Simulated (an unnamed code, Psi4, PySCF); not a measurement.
# C4H5N at 18 levels of theory: results, times and hardware

C4H5N (SMILES CC=CC#N) has 10 atoms, and is taken here as neutral and with spin multiplicity 1. A run at the CCSD(T)/def2-QZVPP level (435 basis functions) needed 19 s in the unnamed code, on one NVIDIA H100 GPU and 2 threads of an AMD EPYC 7R13 (Zen 3).

Neighbour distances: C–N 1.15 Å, C–C 1.33 to 1.48 Å, C–H 1.09 Å. Single points, run with the unnamed code.

| Method | Basis | Energy (hartree) | Correlation energy (hartree) | HOMO–LUMO gap (eV) | Dipole (D) | Wall time | Hardware | Notes |
| --- | --- | --- | --- | --- | --- | --- | --- | --- |
| LDA | def2-TZVPP (225 functions) | −208.32887 | – | 4.51 | – | 1.6 s | 4 threads, Intel Xeon Platinum 8488C (Sapphire Rapids) |  |
| revPBE-D4 | def2-TZVPP (225 functions) | −210.19637 | – | 4.57 | – | 2.2 s | 4 threads, Intel Xeon Platinum 8488C (Sapphire Rapids) |  |
| B97M-V | def2-TZVPP (225 functions) | −210.22885 | – | 5.00 | – | 6.0 s | 4 threads, Intel Xeon Platinum 8488C (Sapphire Rapids) |  |
| r²SCAN-D4 | def2-TZVPP (225 functions) | −210.10505 | – | 4.91 | 4.87 | 4.1 s | 4 threads, Intel Xeon Platinum 8488C (Sapphire Rapids) | also forces |
| HSE06-D4 | def2-TZVPP (225 functions) | −209.96573 | – | 5.84 | – | 2.5 s | 4 threads, Intel Xeon Platinum 8488C (Sapphire Rapids) |  |
| LC-ωPBE | def2-TZVPP (225 functions) | −210.07561 | – | 11.53 | – | 1.8 s | 4 threads, Intel Xeon Platinum 8488C (Sapphire Rapids) |  |
| PBE0-D4 | def2-TZVPP (225 functions) | −209.97792 | – | 6.62 | – | 1.9 s | 4 threads, Intel Xeon Platinum 8488C (Sapphire Rapids) |  |
| B2PLYP | def2-TZVPP (225 functions) | −210.05304 | – | – | – | 4.8 s | 4 threads, Intel Xeon Platinum 8488C (Sapphire Rapids) | 5 frozen orbitals |
| MP2 | def2-QZVPP (435 functions) | −209.77648 | −0.87970 | – | – | 19 s | 4 threads, Intel Xeon Platinum 8488C (Sapphire Rapids) | 5 frozen orbitals |
| RPA@PBE | def2-TZVPP (225 functions) | −210.16877 | −1.32795 | – | – | 2.6 s | 4 threads, Intel Xeon Platinum 8488C (Sapphire Rapids) | 5 frozen orbitals |
| CCSD(T) | def2-TZVPP (225 functions) | −209.78291 | −0.89493 | – | – | 62 s | 4 threads, Intel Xeon Platinum 8488C (Sapphire Rapids) | 5 frozen orbitals |
| CCSD(T) | def2-QZVPP (435 functions) | −209.83853 | −0.94175 | – | – | 19 s | 1 × NVIDIA H100 + 2 threads, AMD EPYC 7R13 (Zen 3) | 5 frozen orbitals |

With matching settings and hardware, B2PLYP/def2-TZVPP took about 0.80 times as long as B97M-V/def2-TZVPP, RPA@PBE/def2-TZVPP about 0.43 times and CCSD(T)/def2-TZVPP about 10 times. A ratio under one can come from fewer iterations or a quieter host. No ratio to B97M-V/def2-TZVPP is drawn for MP2/def2-QZVPP or CCSD(T)/def2-QZVPP, since the runs differ in hardware or settings. MP2/def2-QZVPP gives 93 % of the correlation energy of CCSD(T)/def2-QZVPP.

Another geometry was used too. Neighbour distances: C–N 1.15 Å, C–C 1.33 to 1.48 Å, C–H 1.08 to 1.09 Å. Single points, run with Psi4 1.11. Settings: 6-31G* (80 functions).

| Method | Energy (hartree) | Correlation energy (hartree) | HOMO–LUMO gap (eV) | Dipole (D) | Notes |
| --- | --- | --- | --- | --- | --- |
| PBE | −209.87085 | – | 4.62 | 4.03 |  |
| r²SCAN | −210.01418 | – | 4.98 | 4.21 |  |
| HF | −208.80726 | – | 13.16 | 4.53 | also forces |
| B3LYP | −210.14830 | – | 6.29 | 4.13 | also forces |
| DSD-PBEP86 | −209.67870 | – | – | – | 5 frozen orbitals; density fitting for correlation |
| MP2 | −209.46012 | −0.65286 | – | – | 5 frozen orbitals |
| MP3 | −209.48365 | −0.67639 | – | – | 5 frozen orbitals |
| CCSD(T) | −209.52313 | −0.71587 | – | – | 5 frozen orbitals |

MP2 gives 91 % of the correlation energy of CCSD(T).

Another geometry was used too. Neighbour distances: C–N 1.15 Å, C–C 1.33 to 1.49 Å, C–H 1.08 to 1.09 Å. Single points, run with PySCF 2.14.0.

| Method | Basis | Energy (hartree) | Correlation energy (hartree) | HOMO–LUMO gap (eV) | Dipole (D) | Notes |
| --- | --- | --- | --- | --- | --- | --- |
| PBE | 6-31G* (80 functions) | −209.86683 | – | 4.49 | 3.85 |  |
| r²SCAN | 6-31G* (80 functions) | −210.01073 | – | 4.83 | 4.03 |  |
| B3LYP | 6-31G* (80 functions) | −210.14479 | – | 6.15 | 3.96 |  |
| B2PLYP | 6-31G* (80 functions) | −209.91002 | – | – | – | 5 frozen orbitals |
| MP2 | pc-1 (95 functions) | −209.43849 | −0.68553 | – | – | 5 frozen orbitals |
| CCSD(T) | 6-31G* (80 functions) | −209.51957 | −0.71482 | – | – | 5 frozen orbitals |

Neighbour distances at the start: C–N 1.18 Å, C–C 1.36 to 1.49 Å, C–H 1.10 to 1.11 Å. Geometry optimisations, computed with the unnamed code. Hardware for each run: 4 threads of an Arm Neoverse V1.

| Method | Basis | Energy (hartree) | Dipole (D) | Wall time |
| --- | --- | --- | --- | --- |
| PBE-D4 | def2-SVP (95 functions) | −209.73177 | 4.00 | 3.0 s |
| r²SCAN-D4 | def2-TZVPP (225 functions) | −210.10595 | 4.33 | 24 s |
| PBE0-D4 | def2-TZVPP (225 functions) | −209.97870 | 4.30 | 22 s |

No ratio to PBE-D4/def2-SVP is drawn for r²SCAN-D4/def2-TZVPP or PBE0-D4/def2-TZVPP, since the runs differ in settings.

The CCSD(T)/def2-QZVPP run was launched with `dft run in.yaml --threads 2 --pin off --events-out ev --progress --plain --max-ram 20480MiB --backend cuda --devices 0, --max-vram 18GiB`.

Each time is the wall time of a single run on a shared host, where other jobs can slow it. Other jobs may have used the GPU too. The times of the unnamed code are those of a development build of December 2026. Unless noted, its times include a search for a lower state from other starts. Results belong to these settings; their convergence is not shown here.
